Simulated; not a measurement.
# C2H5KSi: results and run times by method

C2H5KSi (SMILES CC[Si][K]) has 9 atoms, and is taken here as neutral and with spin multiplicity 1. A run at the r²SCAN-D4/def2-SVP level (95 basis functions) finished in 2.8 s, on 2 threads of an Arm Neoverse V1. Every run below took under ten seconds.

Neighbour distances: K–Si 3.12 Å, Si–C 1.93 Å, C–C 1.52 Å, C–H 1.09 to 1.10 Å. Single points, computed with an electronic-structure code. Hardware for each run: 2 threads of an Arm Neoverse V1.

| Method | Basis | Energy (hartree) | Wall time | Notes |
| --- | --- | --- | --- | --- |
| r²SCAN-D4 | def2-SVP (95 functions) | −968.20243 | 2.8 s | no search from other starts |
| HF | STO-3G (37 functions) | −956.32614 | 0.18 s |  |

No ratio is drawn from the two times, since the runs differ in settings.

The r²SCAN-D4/def2-SVP run was launched with `dft run input.yaml --threads 2 --pin off --max-ram 4350MiB --events-out events.jsonl --progress --plain --runs-dir runs`.

Each time is the wall time of a single run on a shared host, where other jobs can slow it. The program was a development build of December 2026, and later builds may differ in speed. Unless noted, its times include a search for a lower state from other starts. Results belong to these settings; their convergence is not shown here.
